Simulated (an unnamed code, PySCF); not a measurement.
# The cost of calculations on C3H4F2O2Si

C3H4F2O2Si (SMILES O=CC(F)=CO[SiH2]F) has 12 atoms, and is taken here as neutral and with spin multiplicity 1. A run at the CCSD(T)/def2-SVP level (136 basis functions) took 33 s in the unnamed code, on 4 threads of an Arm Neoverse V1.

Neighbour distances include: Si–F 1.63 Å, Si–O 1.69 Å, C–F 1.35 Å, C–O 1.22 to 1.34 Å. Single points, run with the unnamed code. Hardware for each run: 4 threads of an Arm Neoverse V1.
- MP2 (def2-TZVPP, 315 functions; 12 frozen orbitals): 9.6 s; energy −755.27444 hartree, correlation energy −1.54065 hartree
- CCSD(T) (def2-SVP, 136 functions; 12 frozen orbitals): 33 s; energy −754.33895 hartree, correlation energy −1.28440 hartree

No cost ratio is given, since the runs differ in settings.

Another geometry was used too. Neighbour distances include: Si–F 1.60 Å, Si–O 1.66 Å, C–F 1.36 Å, C–O 1.21 to 1.30 Å. NMR calculation, run with PySCF 2.14.0 (with in-house routines). Settings: pcSseg-1 (163 functions); density fitting; PBE0. Result: mean C shielding 20.0 ppm, mean H shielding 24.77 ppm, HOMO–LUMO gap 5.29 eV.

Another geometry was used too. Neighbour distances include: Si–F 1.59 Å, Si–O 1.63 Å, C–F 1.36 Å, C–O 1.20 to 1.31 Å. Single point, run with the unnamed code. Settings: def2-SVP (136 functions); no search from other starts. r²SCAN-D4 took 1.7 s on 4 threads of an Arm Neoverse V1. Result: energy −755.69001 hartree.

The CCSD(T)/def2-SVP run was launched with `dft run input.yaml --threads 4 --pin off --max-ram 7830MiB --events-out events.jsonl --progress --plain --runs-dir runs`.

Times are wall-clock times, each measured once on a host shared with other jobs, which makes it rough. The unnamed code was a development build of December 2026, and later builds may differ in speed. Unless noted, its times include a search for a lower state from other starts. Results belong to these settings; their convergence is not shown here.
